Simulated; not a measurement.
# How long does PBE0 take for C4H2Na2?

C4H2Na2 has 8 atoms, and is taken here with a charge of +1 and with spin multiplicity 2. A run at the PBE0-D4/def2-TZVP level (200 basis functions) took 20 s, on 4 threads of an Intel Xeon at 2.5 GHz, building on an earlier run.

Neighbour distances: Na–Na 3.23 Å, Na–C 2.48 Å, C–C 1.26 Å, C–H 1.08 Å. Single points, run with an electronic-structure code. Settings: def2-TZVP (200 functions); unrestricted; no search from other starts; started from an earlier run. Hardware for each run: 4 threads of an Intel Xeon at 2.5 GHz.
- PBE-D4: 7.0 s; energy −477.44473 hartree
- PBE0-D4: 20 s; energy −477.46629 hartree

No cost ratio is given, because of a start from an earlier run.

The PBE0-D4 run was launched with `dft run in.yaml --threads 4 --pin off --events-out ev --progress --plain --max-ram 3916MiB`.

Each time is the wall time of a single run on a host shared with other jobs, which makes it rough. The times of the program are those of a development build of December 2026. Results belong to these settings; their convergence is not shown here.
